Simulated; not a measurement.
# What PBE and r²SCAN cost for Mo2Si5

The system is a crystal of composition Mo2Si5. A run at the r²SCAN level (14 atoms, 4×4×12 k mesh) took 47 s, on 1 thread of an Intel Xeon Platinum 8488C (Sapphire Rapids). Every run below took under five minutes.

Cell: 14 atoms, space group P4/mbm, edges of 8.720, 8.720 and 2.686 Å, angles of 90°, 14.59 Å³ per atom. Single points with forces and stress, run with an electronic-structure code. Settings: a 4×4×12 k mesh; no spin polarisation. Hardware for each run: 1 thread of an Intel Xeon Platinum 8488C (Sapphire Rapids).

| Method | Basis | Gap (eV) | Pressure (GPa) | Largest force (eV/Å) | Wall time | Notes |
| --- | --- | --- | --- | --- | --- | --- |
| PBE | PAW, 420 eV | none | 0.0 | 0.002 | 1.7 min | also bands on a path, DOS and populations |
| r²SCAN | PAW, 500 eV | none | −3.2 | 0.043 | 47 s |  |

No ratio is drawn from the two times, since the runs differ in settings.

The r²SCAN run was launched with `dft run input.yaml --threads 1 --pin off --max-ram 2560MiB --backend cpu --events-out ev --progress --plain --runs-dir out`.

Each time is the wall time of a single run on a shared host, where other jobs can slow it. The program was a development build of December 2026, and later builds may differ in speed. Results belong to these settings; their convergence is not shown here.
